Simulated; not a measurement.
What HF and r²SCAN cost for CH3BeClSi

CH3BeClSi has 7 atoms, and is taken here as neutral and with spin multiplicity 1. A run at the r²SCAN-D4/def2-SVP level (74 basis functions) finished in 4.8 s, on 1 thread of an AMD EPYC (Zen 3). Every run below took under ten seconds.

Neighbour distances include: C–Cl 1.83 Å, Si–C 1.88 Å, Be–Si 2.12 Å, Be–C 1.78 Å. No bond of normal length joins CHBeClSi, H and H, which come within 0.81 Å. Single points, run with an electronic-structure code. Each run used 1 thread of an AMD EPYC (Zen 3).

Method     Basis                    Energy (hartree)  Wall time  Notes
r²SCAN-D4  def2-SVP (74 functions)  −803.79049        4.8 s      no search from other starts
HF         STO-3G (31 functions)    −793.55547        0.94 s

No ratio is drawn from the two times, since the runs differ in settings.

The r²SCAN-D4/def2-SVP run was launched with:
    dft run input.yaml --threads 1 --pin off --max-ram 2610MiB --events-out events.jsonl --progress --plain --runs-dir runs

Each time is the wall time of a single run on a shared host, where other jobs can slow it. The times of the program are those of a development build of December 2026. Unless noted, its times include a search for a lower state from other starts. Results belong to these settings; their convergence is not shown here.
